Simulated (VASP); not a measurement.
# How long does r²SCAN take for HoIr?

The system is a crystal of composition HoIr. A run at the r²SCAN level (2 atoms, 12×12×12 k mesh) took 21 min in VASP, with 1 MPI rank on an AMD EPYC 7R13 (Zen 3).

Cell: 2 atoms, space group Pm-3m, edges of 3.383 Å, angles of 90°, 19.36 Å³ per atom. Single points with populations, run with VASP 6.6.1. Settings: spin-polarised.

| Method | Basis | k mesh | Gap (eV) | Pressure (GPa) | Net moment (μB) | Wall time | Hardware | Notes |
| --- | --- | --- | --- | --- | --- | --- | --- | --- |
| PBE | PAW (Ho, Ir), 600 eV | 10×10×10 | none | 4.6 | 3.73 | 7.8 min | 1 MPI rank, Intel Xeon Platinum 8375C (Ice Lake) |  |
| r²SCAN | PAW (Ho, Ir), 800 eV | 12×12×12 | none | 1.3 | 3.76 | 21 min | 1 MPI rank, AMD EPYC 7R13 (Zen 3) | also fields on a grid |

No ratio is drawn from the two times, since the runs differ in hardware and settings. The time of r²SCAN includes a first step with PBE, which took 10 min.

Each step of the r²SCAN run was launched with `mpirun -np 1 vasp_std > vasp.out`.

Times are wall-clock times, each measured once on a shared host, where other jobs can slow it. Some runs may not have reached the lowest state. Results belong to these settings; their convergence is not shown here.
